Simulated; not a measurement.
# Timings for In3N2: PBE, PBE0 and more

In3N2 has 5 atoms, and is taken here with a charge of +1 and with spin multiplicity 3, which need not be its ground state. A run at the PBE0-D4/def2-TZVP level (212 basis functions) took 12 s, on 4 threads of an Arm Neoverse V1. Every run below took under a minute.

Neighbour distances: In–In 3.02 Å, In–N 2.48 Å, N–N 1.12 Å. Single points, computed with an electronic-structure code. Settings: def2-TZVP (212 functions); unrestricted; no search from other starts; core potential. Each run used 4 threads of an Arm Neoverse V1.

| Method | Energy (hartree) | Wall time | Notes |
| --- | --- | --- | --- |
| PBE-D4 | −679.71199 | 4.3 s | started from an earlier run |
| r²SCAN-D4 | −679.95443 | 11 s | started from an earlier run |
| PBE0-D4 | −679.68205 | 12 s |  |

No ratio to PBE-D4 is drawn for r²SCAN-D4 or PBE0-D4, because of different settings or a start from an earlier run.

The PBE0-D4 run was launched with `dft run in.yaml --threads 4 --pin off --events-out ev --progress --plain --max-ram 4787MiB`.

Each time is the wall time of a single run on a host shared with other jobs, which makes it rough. The times of the program are those of a development build of December 2026. The results hold for the settings shown, and need not be converged.
